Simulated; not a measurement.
# C4H3NO3S: results and run times by method

C4H3NO3S (SMILES N#CC1OC(=O)OC1S) has 12 atoms, and is taken here as neutral and with spin multiplicity 1. A run at the CCSD(T)/def2-SVP level (145 basis functions) finished in 4.2 min, on 2 threads of an AMD EPYC (Zen 3). Every run below took under five minutes.

Neighbour distances include: C–S 1.82 Å, C–O 1.18 to 1.42 Å, C–N 1.16 Å, C–C 1.46 to 1.56 Å. Single points, run with an electronic-structure code. Hardware for each run: 2 threads of an AMD EPYC (Zen 3).
- MP2 (def2-TZVPP, 332 functions; 13 frozen orbitals): 87 s; energy −831.62386 hartree, correlation energy −1.66806 hartree
- CCSD(T) (def2-SVP, 145 functions; 13 frozen orbitals): 4.2 min; energy −830.72534 hartree, correlation energy −1.42193 hartree

No ratio is drawn from the two times, since the runs differ in settings.

Another geometry was used too. Neighbour distances include: C–S 1.84 Å, C–O 1.18 to 1.41 Å, C–N 1.14 Å, C–C 1.46 to 1.55 Å. Single point, computed with an electronic-structure code. Settings: def2-SVP (145 functions); no search from other starts. r²SCAN-D4 took 16 s on 2 threads of an AMD EPYC (Zen 3). Result: energy −832.11933 hartree, HOMO–LUMO gap 5.47 eV.

The CCSD(T)/def2-SVP run was launched with `dft run input.yaml --threads 2 --pin off --max-ram 5220MiB --events-out events.jsonl --progress --plain --runs-dir runs`.

Times are wall-clock times, each measured once on a shared host, where other jobs can slow it. The times of the program are those of a development build of December 2026. Unless noted, its times include a search for a lower state from other starts. Results belong to these settings; their convergence is not shown here.
